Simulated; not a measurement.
# What PBE and r²SCAN cost for VMn2Al

The system is a crystal of composition VMn2Al. A relaxation of cell and atoms at the r²SCAN level (4 atoms, 14×14×14 k mesh) finished in 7.9 min, on 1 thread of an Arm Neoverse V1. Every run below took under ten minutes.

Starting cell: 4 atoms, space group Fm-3m, edges of 4.107 Å, angles of 60°, 12.24 Å³ per atom. Relaxations of cell and atoms, computed with an electronic-structure code. Further output: populations. Settings: a 14×14×14 k mesh; spin-polarised. Hardware for each run: 1 thread of an Arm Neoverse V1.
- PBE (plane waves to 420 eV with PAW): 67 s; relaxed volume 12.26 Å³/atom, no gap, net moment 2.00 μB
- r²SCAN (plane waves to 500 eV with PAW): 7.9 min; relaxed volume 13.86 Å³/atom, no gap, net moment 4.18 μB

No ratio is drawn from the two times, since the runs differ in settings.

The r²SCAN run was launched with `dft run input.yaml --threads 1 --pin off --max-ram 2560MiB --backend cpu --events-out ev --progress --plain --runs-dir out`.

Times are wall-clock times, each measured once on a host shared with other jobs, which makes it rough. The program was a development build of December 2026, and later builds may differ in speed. With spin, its times can include a search for a lower state. Some runs may not have reached the lowest state. Results belong to these settings; their convergence is not shown here.
